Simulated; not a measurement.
# What PBE and PBE0 cost for Ba5S5

Ba5S5 has 10 atoms, and is taken here as neutral and with spin multiplicity 3, which need not be its ground state. A run at the PBE0-D4/def2-TZVP level (385 basis functions) needed 2.2 min, on 4 threads of an Arm Neoverse V1.

Neighbour distances: Ba–Ba 4.25 to 4.36 Å, Ba–S 2.86 to 3.73 Å. Single points, computed with an electronic-structure code. Settings: def2-TZVP (385 functions); unrestricted; no search from other starts; core potential. Hardware for each run: 4 threads of an Arm Neoverse V1.

| Method | Energy (hartree) | Wall time | Notes |
| --- | --- | --- | --- |
| PBE-D4 | −2118.36588 | 44 s | started from an earlier run |
| HF | −2113.88406 | 59 s | started from an earlier run |
| PBE0-D4 | −2118.41064 | 2.2 min |  |

No ratio to PBE-D4 is drawn for PBE0-D4, since the runs differ in settings.

The PBE0-D4 run was launched with `dft run in.yaml --threads 4 --pin off --events-out ev --progress --plain --max-ram 6963MiB`.

Each time is the wall time of a single run on a host shared with other jobs, which makes it rough. The program was a development build of December 2026, and later builds may differ in speed. Results belong to these settings; their convergence is not shown here.
